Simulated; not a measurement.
# The cost of calculations on C4H9AlF3

C4H9AlF3 has 17 atoms, and is taken here as neutral and with spin multiplicity 2. A run at the CCSD(T)/def2-SVP level (149 basis functions) took 50 s, on 8 threads of an AMD EPYC 9R45 (Zen 5). Every run below took under a minute.

Neighbour distances: Al–C 1.96 to 1.98 Å, C–F 1.31 to 1.36 Å, C–H 1.10 to 1.27 Å. No bond of normal length joins C3H9Al and CF3, which come within 1.46 Å. The geometry comes from a search for a transition state. Single points, computed with an electronic-structure code. Settings: unrestricted. Each one ran with 8 threads of an AMD EPYC 9R45 (Zen 5).

| Method | Basis | Energy (hartree) | Dipole (D) | Wall time | Notes |
| --- | --- | --- | --- | --- | --- |
| LDA | def2-TZVPP | −695.50093 | 0.63 | 1.5 s | also forces |
| PBE-D4 | def2-TZVPP | −699.31600 | 0.61 | 2.3 s | also forces |
| B97M-V | def2-TZVPP | −699.77777 | 0.73 | 7.0 s | also forces |
| r²SCAN-D4 | def2-TZVPP | −699.70455 | 0.69 | 3.7 s | also forces |
| B3LYP-D4 | def2-TZVPP | −699.99086 | 0.81 | 4.3 s | also forces |
| PBE0-D4 | def2-TZVPP | −699.35587 | 0.77 | 4.1 s | also forces |
| ωB97M-V | def2-TZVPP | −699.75822 | 0.79 | 9.0 s | also forces |
| PBE-QIDH | def2-TZVPP | −699.19340 | – | 5.8 s |  |
| MP2 | def2-TZVPP | −698.58796 | – | 4.4 s |  |
| CCSD(T) | def2-SVP (149 functions) | −697.71807 | – | 50 s |  |

No ratio to PBE-D4/def2-TZVPP is drawn for the higher levels, because of different settings or searches for a lower state.

The CCSD(T)/def2-SVP run was launched with `dft run input.yaml --threads 8 --pin off --max-ram 18432MiB --backend cpu --events-out ev --progress --plain --runs-dir out`.

Times are wall-clock times, each measured once on a host shared with other jobs, which makes it rough. The program was a development build of December 2026, and later builds may differ in speed. Unless noted, its times include a search for a lower state from other starts. Results belong to these settings; their convergence is not shown here.
